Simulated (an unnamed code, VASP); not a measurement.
# LaNiO3: PBEsol and r²SCAN

The system is a crystal of composition LaNiO3. A run at the r²SCAN+U level (5 atoms, 6×6×6 k mesh) finished in 35 s in the unnamed code, on 1 thread of an AMD EPYC 9R45 (Zen 5), building on an earlier run.

Starting cell: 5 atoms, space group Pm-3m, edges of 3.973 Å, angles of 90°, 12.55 Å³ per atom. Relaxation of cell and atoms, computed with VASP 6.6.1. Further output: populations. Settings: plane waves to 600 eV with PAW (La, Ni, O); a 6×6×6 k mesh; spin-polarised; PBEsol+U (U = 5.14 eV on Ni). Result: relaxed volume 10.80 Å³/atom, no gap, net moment 1.00 μB.

Another cell: 5 atoms, space group Pm-3m, edges of 3.913 Å, angles of 90°, 11.98 Å³ per atom. Single point with forces, stress, bands on a path, DOS, Bader charges, populations and fields on a grid, run with the unnamed code. Settings: plane waves to 500 eV with PAW; a 6×6×6 k mesh; spin-polarised; started from an earlier run. r²SCAN+U (U = 1.91 eV on Ni) took 35 s on 1 thread of an AMD EPYC 9R45 (Zen 5). Result: no gap, pressure −11.0 GPa, net moment 1.00 μB.

The r²SCAN+U run was launched with `dft run input.yaml --threads 1 --pin off --max-ram 2560MiB --backend cpu --events-out ev --progress --plain --runs-dir out`.

Each time is the wall time of a single run on a host shared with other jobs, which makes it rough. The unnamed code was a development build of December 2026, and later builds may differ in speed. Results belong to these settings; their convergence is not shown here.
